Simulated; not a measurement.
# The cost of calculations on C2H4O4S

C2H4O4S (SMILES O=C(O)C[SH](=O)=O) has 11 atoms, and is taken here as neutral and with spin multiplicity 1. A run at the CCSD(T)/def2-SVP level (122 basis functions) took 27 s, on 2 threads of an Intel Xeon at 2.7 GHz. Every run below took under a minute.

Neighbour distances include: S–O 1.46 Å, C–S 1.83 Å, C–O 1.21 to 1.34 Å, C–C 1.51 Å. Single points, computed with an electronic-structure code. Hardware for each run: 2 threads of an Intel Xeon at 2.7 GHz.
- MP2 (def2-TZVPP, 284 functions; 11 frozen orbitals): 12 s; energy −776.64079 hartree, correlation energy −1.45573 hartree
- CCSD(T) (def2-SVP, 122 functions; 11 frozen orbitals): 27 s; energy −775.73909 hartree, correlation energy −1.21196 hartree

No cost ratio is given, since the runs differ in settings.

Another geometry was used too. Neighbour distances include: S–O 1.43 Å, C–S 1.83 Å, C–O 1.20 to 1.33 Å, C–C 1.49 Å. Single point, computed with an electronic-structure code. Settings: def2-SVP (122 functions); no search from other starts. r²SCAN-D4 took 2.2 s on 2 threads of an Intel Xeon at 2.7 GHz. Result: energy −777.01025 hartree.

The CCSD(T)/def2-SVP run was launched with `dft run input.yaml --threads 2 --pin off --max-ram 4350MiB --events-out events.jsonl --progress --plain --runs-dir runs`.

Each time is the wall time of a single run on a shared host, where other jobs can slow it. The times of the program are those of a development build of December 2026. Unless noted, its times include a search for a lower state from other starts. The results hold for the settings shown, and need not be converged.
